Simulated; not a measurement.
# What PBE and HSE06 cost for RuSi54

The system is a supercell of composition RuSi54 with a charge of +2 per cell. A run at the HSE06 level (55 atoms, 1×1×1 shifted k mesh) finished in 54 s, on 8 threads of an Intel Xeon Platinum 8488C (Sapphire Rapids), building on an earlier run. Every run below took under a minute.

Cell: 55 atoms, edges of 11.603 Å, angles of 60°, 20.08 Å³ per atom. Single points with forces, computed with an electronic-structure code. Settings: no spin polarisation. Each run used 8 threads of an Intel Xeon Platinum 8488C (Sapphire Rapids).

| Method | Basis | k mesh | Gap (eV) | Largest force (eV/Å) | Wall time | Notes |
| --- | --- | --- | --- | --- | --- | --- |
| PBE | PAW (an earlier set), 420 eV | 2×2×2 shifted | 0.01 | 0.027 | 7.6 s | started from an earlier run; also populations and analysis of states |
| r²SCAN | PAW (an earlier set), 500 eV | 2×2×2 shifted | 0.08 | 0.110 | 41 s |  |
| HSE06 | PAW (an earlier set), 420 eV | 1×1×1 shifted | – | 0.163 | 54 s | started from an earlier run; also populations and analysis of states |

No ratio to PBE is drawn for r²SCAN or HSE06, since the runs differ in settings. At one k point in this cell, the results of HSE06 may be off.

The HSE06 run was launched with `dft run input.yaml --threads 8 --pin off --max-ram 18841MiB --backend cpu --events-out ev --progress --plain --runs-dir out`.

Each time is the wall time of a single run on a host shared with other jobs, which makes it rough. The times of the program are those of a development build of December 2026. Gaps lie between the cell's highest filled and lowest empty level on the k mesh. Results belong to these settings; their convergence is not shown here.
